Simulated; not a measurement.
The cost of calculations on Y2Mo4O15

The system is a periodic cell of composition Y2Mo4O15. A run at the r²SCAN level (42 atoms, 4×4×4 k mesh) needed 15 min, on 8 threads of an Intel Xeon at 2.5 GHz (Skylake/Cascade Lake).

Cell: 42 atoms, space group P2_1/c, edges of 6.768, 9.587 and 10.598 Å, angles of 90°, 105.1° and 90°, 15.80 Å³ per atom. Single points, run with an electronic-structure code. Settings: a 4×4×4 k mesh; no spin polarisation. Each one ran with 8 threads of an Intel Xeon at 2.5 GHz (Skylake/Cascade Lake).

Method  Basis        Gap (eV)  Pressure (GPa)  Largest force (eV/Å)  Wall time  Notes
PBEsol  PAW, 420 eV  3.34      –               –                     2.3 min    started from an earlier run; also analysis of states
r²SCAN  PAW, 500 eV  3.71      0.5             0.279                 15 min     also forces, stress, bands on a path, DOS and populations

No cost ratio is given, since the runs differ in settings.

The r²SCAN run was launched with:
    dft run input.yaml --threads 8 --pin off --max-ram 22528MiB --backend cpu --events-out ev --progress --plain --runs-dir out

Times are wall-clock times, each measured once on a shared host, where other jobs can slow it. The program was a development build of December 2026, and later builds may differ in speed. Gaps are read on the k mesh, which can miss the band edges. Results belong to these settings; their convergence is not shown here.
